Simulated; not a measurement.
# C2H6F2Sn: results and run times by method

C2H6F2Sn (SMILES C[CH](F)[SnH2][F]) has 11 atoms, and is taken here as neutral and with spin multiplicity 1. A run at the CCSD(T)/def2-TZVPP level (258 basis functions) needed 6.6 min, on 4 threads of an Arm Neoverse V1. Every run below took under ten minutes.

Neighbour distances include: Sn–F 1.93 Å, Sn–C 2.17 Å, C–F 1.39 Å, C–C 1.51 Å. Single points, run with an electronic-structure code. Settings: core potential. Each one ran with 4 threads of an Arm Neoverse V1.

| Method | Basis | Energy (hartree) | Correlation energy (hartree) | HOMO–LUMO gap (eV) | Dipole (D) | Wall time | Notes |
| --- | --- | --- | --- | --- | --- | --- | --- |
| PBE-D4 | def2-TZVPP (258 functions) | −493.63574 | – | 5.28 | 2.59 | 3.0 s | also forces |
| r²SCAN-D4 | def2-TZVPP (258 functions) | −493.88570 | – | 5.92 | 2.68 | 6.0 s | also forces |
| B3LYP-D4 | def2-TZVPP (258 functions) | −494.02723 | – | 6.93 | 2.75 | 6.0 s | also forces |
| PBE0-D4 | def2-TZVPP (258 functions) | −493.65588 | – | 7.39 | – | 3.4 s |  |
| ωB97X-V | def2-TZVPP (258 functions) | −493.82914 | – | 11.52 | – | 9.5 s |  |
| B2PLYP | def2-TZVPP (258 functions) | −493.54180 | – | – | – | 7.0 s | 8 frozen orbitals |
| MP2 | def2-QZVPP (490 functions) | −493.05609 | −1.46290 | – | – | 26 s | 8 frozen orbitals |
| CCSD(T) | def2-TZVPP (258 functions) | −492.81924 | −1.24147 | – | – | 6.6 min | 8 frozen orbitals |

On like hardware and at like settings, r²SCAN-D4/def2-TZVPP took about 2.0 times as long as PBE-D4/def2-TZVPP, and B3LYP-D4/def2-TZVPP about 2.0 times. No ratio to PBE-D4/def2-TZVPP is drawn for the other higher levels, since the runs differ in settings.

The CCSD(T)/def2-TZVPP run was launched with `dft run in.yaml --threads 4 --pin off --events-out ev --progress --plain --max-ram 10444MiB`.

Each time is the wall time of a single run on a shared host, where other jobs can slow it. The program was a development build of December 2026, and later builds may differ in speed. Unless noted, its times include a search for a lower state from other starts. Results belong to these settings; their convergence is not shown here.
